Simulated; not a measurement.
The cost of calculations on HfSiN3H9O4

HfSiN3H9O4 has 18 atoms, and is taken here as neutral and with spin multiplicity 1. A run at the CCSD(T)/def2-TZVPP level took 34 s, on one NVIDIA H100 GPU and 4 threads of an AMD EPYC 7R13 (Zen 3). Every run below took under a minute.

Neighbour distances include: Hf–Si 3.26 Å, Hf–O 1.97 Å, Hf–N 2.04 to 2.07 Å, Si–O 1.65 to 1.66 Å. Single points, computed with an electronic-structure code. Settings: def2-TZVPP; core potential. Each one ran with one NVIDIA H100 GPU and 4 threads of an AMD EPYC 7R13 (Zen 3).

Method     Energy (hartree)  Dipole (D)  Wall time  Notes
PBE-D4     −808.10359        4.03        6.5 s      also forces
r²SCAN-D4  −808.51005        4.08        7.2 s      also forces
B3LYP-D4   −808.80539        4.14        6.7 s      also forces
PBE0-D4    −808.10059        4.15        4.7 s      also forces
ωB97M-V    −808.49786        4.12        7.4 s      also forces
B2PLYP     −808.20417        –           6.5 s
MP2        −807.16587        –           4.3 s
CCSD(T)    −807.26720        –           34 s

No ratio to PBE-D4 is drawn for the higher levels, because of different settings or a GPU on a shared host.

Times are wall-clock times, each measured once on a host shared with other jobs, which makes it rough. Other jobs may have used the GPU too. The times of the program are those of a development build of December 2026. Unless noted, its times include a search for a lower state from other starts. Results belong to these settings; their convergence is not shown here.
